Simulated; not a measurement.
# EuVO4: results and run times by method

The system is a crystal of composition EuVO4. A run at the r²SCAN level (12 atoms, 5×5×5 k mesh) took 14 min, on 4 threads of an Arm Neoverse V2.

Cell: 12 atoms, space group I4_1/amd, edges of 6.000 Å, angles of 106.3°, 106.3° and 116.1°, 13.72 Å³ per atom. Single points with forces and stress, computed with an electronic-structure code.
- PBE+U (plane waves to 420 eV with PAW; 3×3×3 mesh; U = 6 eV on Eu; spin-polarised; also populations): 23 s on 8 threads of an Intel Xeon at 2.5 GHz (Skylake/Cascade Lake); gap 1.41 eV, pressure 10.0 GPa, largest force 2.318 eV/Å, net moment 12.00 μB
- PBEsol (plane waves to 420 eV with PAW; 4×4×4 mesh; no spin polarisation): 16 s on 2 threads of an Intel Xeon at 2.5 GHz (Skylake/Cascade Lake); no gap, pressure 3.0 GPa, largest force 2.338 eV/Å
- r²SCAN (plane waves to 500 eV with PAW (an earlier set); 5×5×5 mesh; spin-polarised; also populations, fields on a grid and field gradients): 14 min on 4 threads of an Arm Neoverse V2; gap 0.37 eV, pressure 6.2 GPa, largest force 2.009 eV/Å, net moment 12.00 μB

No ratio to PBE+U is drawn for r²SCAN, since the runs differ in hardware and settings. The forces show that the atoms are well away from equilibrium.

The r²SCAN run was launched with `dft run input.yaml --threads 4 --pin off --max-ram 10240MiB --backend cpu --events-out ev --progress --plain --runs-dir out`.

Times are wall-clock times, each measured once on a shared host, where other jobs can slow it. The times of the program are those of a development build of December 2026. With spin, its times can include a search for a lower state. Gaps are read on the k mesh, which can miss the band edges. Some runs may not have reached the lowest state. The results hold for the settings shown, and need not be converged.
